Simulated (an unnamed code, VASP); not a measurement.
# Timings for Mo7SiS16: r²SCAN

The system is a supercell of composition Mo7SiS16. A run at the r²SCAN level (24 atoms, 4×4×2 k mesh) needed 2.3 min in the unnamed code, on 1 thread of an Arm Neoverse V1.

Starting cell: 24 atoms, edges of 6.338, 6.338 and 12.324 Å, angles of 90°, 90° and 120°, 17.86 Å³ per atom. Relaxation of the atoms, computed with VASP 6.6.1. Settings: plane waves to 520 eV with PAW (Mo_sv, S, Si); a 4×4×2 k mesh; no spin polarisation; PBE. Result: no gap.

Cell: 24 atoms, edges of 6.338, 6.338 and 12.324 Å, angles of 90°, 90° and 120°, 17.86 Å³ per atom. Its atoms' positions may differ from those above. Single point with forces, stress, populations and field gradients, run with the unnamed code. Settings: plane waves to 500 eV with PAW; a 4×4×2 k mesh; no spin polarisation. r²SCAN took 2.3 min on 1 thread of an Arm Neoverse V1. Result: gap 0.04 eV, pressure 2.4 GPa, largest force 0.213 eV/Å.

The r²SCAN run was launched with `dft run input.yaml --threads 1 --pin off --max-ram 3072MiB --backend cpu --events-out ev --progress --plain --runs-dir out`.

Each time is the wall time of a single run on a host shared with other jobs, which makes it rough. The unnamed code was a development build of December 2026, and later builds may differ in speed. Gaps lie between the cell's highest filled and lowest empty level on the k mesh. Results belong to these settings; their convergence is not shown here.
